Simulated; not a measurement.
# CuTe2Br: results and run times by method

The system is a crystal of composition CuTe2Br. A run at the HSE06 level (16 atoms, 2×4×2 k mesh) finished in 2.7 min, on one NVIDIA H100 GPU and 2 threads of an AMD EPYC 7R13 (Zen 3).

Cell: 16 atoms, space group P2_1/c, edges of 8.353, 5.018 and 12.306 Å, angles of 90°, 116.7° and 90°, 28.79 Å³ per atom. Single points with forces, stress and bands on a path, computed with an electronic-structure code. Settings: no spin polarisation. Hardware for each run: one NVIDIA H100 GPU and 2 threads of an AMD EPYC 7R13 (Zen 3).
- PBE (plane waves to 420 eV with PAW; 4×6×2 mesh): 27 s; gap 0.61 eV, pressure 2.1 GPa, largest force 0.175 eV/Å
- r²SCAN (plane waves to 500 eV with PAW; 4×6×2 mesh): 9.8 s; gap 0.74 eV, pressure 0.9 GPa, largest force 0.036 eV/Å
- HSE06 (plane waves to 420 eV with PAW; 2×4×2 mesh): 2.7 min; gap 1.32 eV, pressure 0.9 GPa, largest force 0.431 eV/Å
- PBE0 (plane waves to 420 eV with PAW; 2×4×2 mesh): 3.8 min; gap 1.98 eV, pressure 0.8 GPa, largest force 0.466 eV/Å

No ratio to PBE is drawn for r²SCAN, HSE06 or PBE0, since the runs differ in settings.

Starting cell: 16 atoms, space group P2_1/c, edges of 8.393, 4.833 and 12.218 Å, angles of 90°, 116.9° and 90°, 27.62 Å³ per atom. Relaxation of cell and atoms, computed with an electronic-structure code. Settings: plane waves to 500 eV with PAW; a 4×6×2 k mesh; no spin polarisation. r²SCAN+rVV10 took 2.1 min on one NVIDIA H100 GPU and 2 threads of an AMD EPYC 7R13 (Zen 3). Result: relaxed volume 28.79 Å³/atom, gap 0.73 eV.

Each time is the wall time of a single run on a host shared with other jobs, which makes it rough. Other jobs may have used the GPU too. The program was a development build of December 2026, and later builds may differ in speed. Gaps are read on the k mesh, which can miss the band edges. Results belong to these settings; their convergence is not shown here.
